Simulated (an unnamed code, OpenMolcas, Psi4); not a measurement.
# Timings for CAlClFNO: PBE, CCSD(T) and more

CAlClFNO has 6 atoms, and is taken here with a charge of +1 and with spin multiplicity 2. A run at the CCSD(T)/cc-pVDZ level (92 basis functions) needed 2.5 min in the unnamed code, on 1 thread of an Arm Neoverse V2. Every run below took under ten minutes.

Neighbour distances include: Al–Cl 2.06 Å, Al–F 1.63 Å, Al–N 1.74 Å, C–O 1.16 Å. Single points, computed with the unnamed code. Settings: cc-pVDZ (92 functions); unrestricted. Hardware for each run: 1 thread of an Arm Neoverse V2.

| Method | Energy (hartree) | Correlation energy (hartree) | Wall time | Notes |
| --- | --- | --- | --- | --- |
| PBE | −969.76909 | – | 25 s |  |
| revPBE | −970.15175 | – | 25 s |  |
| r²SCAN | −970.18707 | – | 65 s |  |
| HF | −967.88727 | – | 30 s |  |
| B3LYP | −970.38744 | – | 39 s |  |
| PBE0 | −969.80886 | – | 30 s |  |
| ωB97M-V | −970.25122 | – | 6.5 min |  |
| B2PLYP | −969.87275 | – | 52 s | 14 frozen orbitals |
| MP2 | −968.65667 | −0.76941 | 27 s | 14 frozen orbitals |
| RPA@PBE | −969.04079 | −1.26209 | 40 s | 14 frozen orbitals |
| CCSD(T) | −968.72274 | −0.83547 | 2.5 min | 14 frozen orbitals |

No ratio to PBE is drawn for the higher levels, because of different settings or searches for a lower state. ⟨S²⟩ of the unrestricted determinant reaches 0.92, against 0.75 for a pure spin state. MP2 gives 92 % of the correlation energy of CCSD(T).

The geometry is the same as above. Single points, computed with Psi4 1.11. Settings: cc-pVDZ (92 functions); unrestricted.

| Method | Energy (hartree) | Correlation energy (hartree) | Hardware | Notes |
| --- | --- | --- | --- | --- |
| PBE | −969.76909 | – | 1 thread, Intel Xeon 6975P-C (Granite Rapids) | also forces |
| r²SCAN | −970.18697 | – | 1 thread, AMD EPYC 9R45 (Zen 5) |  |
| HF | −967.83957 | – | 1 thread, AMD EPYC 9R45 (Zen 5) |  |
| B3LYP | −970.38744 | – | 1 thread, AMD EPYC 9R45 (Zen 5) |  |
| B2PLYP | −969.87283 | – | 1 thread, Intel Xeon Platinum 8259CL (Cascade Lake) | 14 frozen orbitals; density fitting for correlation |
| MP2 | −968.65726 | −0.81769 | 1 thread, AMD EPYC 9R45 (Zen 5) | 14 frozen orbitals |
| MP3 | −968.65586 | −0.81629 | 1 thread, Intel Xeon Platinum 8488C (Sapphire Rapids) | 14 frozen orbitals |

The geometry is the same as above. Single points, computed with OpenMolcas 26.06. Settings: cc-pVDZ (92 functions); unrestricted. Each one ran with 1 thread of an Intel Xeon 6975P-C (Granite Rapids).

| Method | Energy (hartree) |
| --- | --- |
| PBE | −969.76909 |
| r²SCAN | −970.18708 |
| HF | −967.88727 |
| PBE0 | −969.80886 |

⟨S²⟩ of the unrestricted determinant reaches 0.92, against 0.75 for a pure spin state.

The CCSD(T) run was launched with `dft run molecule.yaml --threads 1 --pin off --max-ram 3480MiB --events-out events.jsonl --progress --plain --runs-dir runs`.

Times are wall-clock times, each measured once on a host shared with other jobs, which makes it rough. The times of the unnamed code are those of a development build of December 2026. Unless noted, its times include a search for a lower state from other starts. The results hold for the settings shown, and need not be converged.
